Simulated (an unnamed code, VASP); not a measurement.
# What PBE and r²SCAN cost for Be2La

The system is a crystal of composition Be2La. A relaxation of cell and atoms at the r²SCAN level (3 atoms, 9×9×9 k mesh) finished in 50 min in VASP, with 1 MPI rank on an Intel Xeon.

Starting cell: 3 atoms, space group I4/mmm, edges of 3.728 Å, angles of 116.1°, 116.1° and 97°, 12.84 Å³ per atom. Relaxation of cell and atoms, computed with the unnamed code. Settings: plane waves to 420 eV with PAW; a 7×7×7 k mesh; no spin polarisation; PBE. Result: relaxed volume 21.16 Å³/atom, no gap.

Starting cell: 3 atoms, space group I4/mmm, edges of 3.786, 3.786 and 5.298 Å, angles of 69.1°, 69.1° and 90°, 21.84 Å³ per atom. Relaxation of cell and atoms, run with VASP 6.6.1. Settings: plane waves to 660 eV with PAW (Be, La); a 9×9×9 k mesh; no spin polarisation. r²SCAN took 50 min with 1 MPI rank on an Intel Xeon. Result: relaxed volume 17.75 Å³/atom, no gap.

The time of r²SCAN includes a first relaxation with PBE, which took 7.9 min.

Each step of the r²SCAN run was launched with `mpirun -np 1 vasp_std > vasp.out`.

Times are wall-clock times, each measured once on a host shared with other jobs, which makes it rough. The unnamed code was a development build of December 2026. Results belong to these settings; their convergence is not shown here.
